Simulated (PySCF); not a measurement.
# The cost of calculations on C5H4FNO

C5H4FNO (SMILES [O-][n+]1ccc(F)cc1) has 12 atoms, and is taken here as neutral and with spin multiplicity 1. An NMR calculation at the PBE0/pcSseg-1 level (156 basis functions) took 15 s in PySCF, on 1 thread of an Intel Xeon 6975P-C (Granite Rapids). Every run below took under five minutes.

Neighbour distances include: N–O 1.25 Å, C–F 1.34 Å, C–N 1.36 Å, C–C 1.37 to 1.39 Å. TDDFT calculation with polarisability, computed with PySCF 2.14.0 (with in-house routines). Settings: def2-SVPD (198 functions); density fitting. CAM-B3LYP (8 singlets and 3 triplets) took 66 s on 1 thread of an Arm Neoverse N1. Result: lowest singlet excitation 4.25 eV, HOMO–LUMO gap 7.35 eV.

The geometry is the same as above. NMR calculation with field gradients and fields on a grid, computed with PySCF 2.14.0 (with in-house routines). Settings: pcSseg-1 (156 functions); density fitting. PBE0 took 15 s on 1 thread of an Intel Xeon 6975P-C (Granite Rapids). Result: mean C shielding 47.5 ppm, mean H shielding 24.04 ppm, HOMO–LUMO gap 5.11 eV.

Times are wall-clock times, each measured once on a shared host, where other jobs can slow it. The results hold for the settings shown, and need not be converged.
